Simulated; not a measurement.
# C3HClFNSe at 3 levels of theory: results, times and hardware

C3HClFNSe (SMILES Fc1n[se]cc1Cl) has 8 atoms, and is taken here as neutral and with spin multiplicity 1. A run at the CCSD(T)/def2-SVP level (125 basis functions) finished in 36 s, on 2 threads of an Intel Xeon at 2.7 GHz. Every run below took under a minute.

Neighbour distances include: N–Se 1.83 Å, C–Se 1.87 Å, C–Cl 1.73 Å, C–F 1.33 Å. Single points, computed with an electronic-structure code. Each run used 2 threads of an Intel Xeon at 2.7 GHz.

| Method | Basis | Energy (hartree) | Correlation energy (hartree) | Wall time | Notes |
| --- | --- | --- | --- | --- | --- |
| MP2 | def2-TZVPP (259 functions) | −3128.85859 | −1.37182 | 16 s | 19 frozen orbitals |
| CCSD(T) | def2-SVP (125 functions) | −3127.86480 | −1.16092 | 36 s | 19 frozen orbitals |

No cost ratio is given, since the runs differ in settings.

Another geometry was used too. Neighbour distances include: N–Se 1.77 Å, C–Se 1.84 Å, C–Cl 1.71 Å, C–F 1.32 Å. Single point, computed with an electronic-structure code. Settings: def2-SVP (125 functions); no search from other starts. r²SCAN-D4 took 3.3 s on 2 threads of an Intel Xeon at 2.7 GHz. Result: energy −3130.42863 hartree.

The CCSD(T)/def2-SVP run was launched with `dft run input.yaml --threads 2 --pin off --max-ram 4350MiB --events-out events.jsonl --progress --plain --runs-dir runs`.

Times are wall-clock times, each measured once on a shared host, where other jobs can slow it. The times of the program are those of a development build of December 2026. Unless noted, its times include a search for a lower state from other starts. Results belong to these settings; their convergence is not shown here.
